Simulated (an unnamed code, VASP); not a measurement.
CsPtAs at 2 levels of theory: results, times and hardware

The system is a crystal of composition CsPtAs. A relaxation of cell and atoms at the r²SCAN+rVV10 level (6 atoms, 6×6×2 k mesh) finished in 7.4 min in the unnamed code, on 2 threads of an Intel Xeon at 2.5 GHz (Skylake/Cascade Lake).

Starting cell: 6 atoms, space group Pmmn, edges of 3.514, 3.831 and 12.349 Å, angles of 90°, 27.71 Å³ per atom. Relaxation of cell and atoms, run with the unnamed code. Settings: plane waves to 500 eV with PAW; a 6×6×2 k mesh; no spin polarisation. r²SCAN+rVV10 took 7.4 min on 2 threads of an Intel Xeon at 2.5 GHz (Skylake/Cascade Lake). Result: relaxed volume 28.45 Å³/atom, no gap.

Another cell: 6 atoms, space group Pmmn, edges of 3.651, 3.733 and 12.344 Å, angles of 90°, 28.04 Å³ per atom. Single point with forces and stress, run with VASP 6.6.1. Settings: plane waves to 520 eV with PAW (As, Cs_sv, Pt); a 6×6×2 k mesh; no spin polarisation; PBEsol with 1 MPI rank on an Intel Xeon (Emerald Rapids). Result: no gap, pressure 0.2 GPa, largest force 0.026 eV/Å.

The r²SCAN+rVV10 run was launched with:
    dft run input.yaml --threads 2 --pin off --max-ram 2211MiB --backend cpu --events-out ev --progress --plain --runs-dir out

Times are wall-clock times, each measured once on a host shared with other jobs, which makes it rough. The unnamed code was a development build of December 2026, and later builds may differ in speed. The results hold for the settings shown, and need not be converged.
